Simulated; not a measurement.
# How long does CCSD(T) take for C2H7SSb?

C2H7SSb (SMILES C[S][SbH][CH3]) has 11 atoms, and is taken here as neutral and with spin multiplicity 1. A run at the CCSD(T)/def2-TZVPP level (252 basis functions) finished in 2.5 min, on 4 threads of an AMD EPYC 7B13 (Zen 3). Every run below took under five minutes.

Neighbour distances include: Sb–S 2.42 Å, C–Sb 2.16 Å, C–S 1.81 Å, Sb–H 1.71 Å. Single points, run with an electronic-structure code. Settings: core potential. Hardware for each run: 4 threads of an AMD EPYC 7B13 (Zen 3).

| Method | Basis | Energy (hartree) | Correlation energy (hartree) | HOMO–LUMO gap (eV) | Dipole (D) | Wall time | Notes |
| --- | --- | --- | --- | --- | --- | --- | --- |
| PBE-D4 | def2-TZVPP (252 functions) | −718.64293 | – | 3.79 | 1.60 | 2.2 s | also forces |
| r²SCAN-D4 | def2-TZVPP (252 functions) | −718.94422 | – | 4.24 | 1.67 | 3.8 s | also forces |
| B3LYP-D4 | def2-TZVPP (252 functions) | −719.04972 | – | 5.27 | 1.68 | 4.2 s | also forces |
| PBE0-D4 | def2-TZVPP (252 functions) | −718.70116 | – | 5.71 | – | 2.7 s |  |
| ωB97X-V | def2-TZVPP (252 functions) | −718.82341 | – | 9.87 | – | 6.5 s |  |
| B2PLYP | def2-TZVPP (252 functions) | −718.50864 | – | – | – | 4.7 s | 11 frozen orbitals |
| MP2 | def2-QZVPP (476 functions) | −717.84057 | −1.16914 | – | – | 18 s | 11 frozen orbitals |
| CCSD(T) | def2-TZVPP (252 functions) | −717.61709 | −0.96323 | – | – | 2.5 min | 11 frozen orbitals |

With matching settings and hardware, r²SCAN-D4/def2-TZVPP took about 1.7 times as long as PBE-D4/def2-TZVPP, and B3LYP-D4/def2-TZVPP about 1.9 times. No ratio to PBE-D4/def2-TZVPP is drawn for the other higher levels, since the runs differ in settings.

The CCSD(T)/def2-TZVPP run was launched with `dft run in.yaml --threads 4 --pin off --events-out ev --progress --plain --max-ram 10444MiB`.

Each time is the wall time of a single run on a shared host, where other jobs can slow it. The program was a development build of December 2026, and later builds may differ in speed. Unless noted, its times include a search for a lower state from other starts. Results belong to these settings; their convergence is not shown here.
